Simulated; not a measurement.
# SrMg2: results and run times by method

The system is a crystal of composition SrMg2. A run at the r²SCAN level (6 atoms, 10×10×4 k mesh) took 2.2 min, on 2 threads of an Intel Xeon at 2.5 GHz (Skylake/Cascade Lake). Every run below took under five minutes.

Cell: 6 atoms, space group C2/m, edges of 3.726, 6.810 and 8.376 Å, angles of 108.4°, 90° and 105.9°, 32.20 Å³ per atom. Single points with forces, stress, Bader charges and fields on a grid, computed with an electronic-structure code. Settings: a 10×10×4 k mesh; no spin polarisation. Each one ran with 2 threads of an Intel Xeon at 2.5 GHz (Skylake/Cascade Lake).

| Method | Basis | Gap (eV) | Pressure (GPa) | Largest force (eV/Å) | Wall time |
| --- | --- | --- | --- | --- | --- |
| PBEsol | PAW, 420 eV | none | −0.9 | 0.143 | 76 s |
| r²SCAN | PAW, 500 eV | none | −0.2 | 0.144 | 2.2 min |

No ratio is drawn from the two times, since the runs differ in settings.

The r²SCAN run was launched with `dft run input.yaml --threads 2 --pin off --max-ram 4096MiB --backend cpu --events-out ev --progress --plain --runs-dir out`.

Each time is the wall time of a single run on a shared host, where other jobs can slow it. The times of the program are those of a development build of December 2026. Results belong to these settings; their convergence is not shown here.
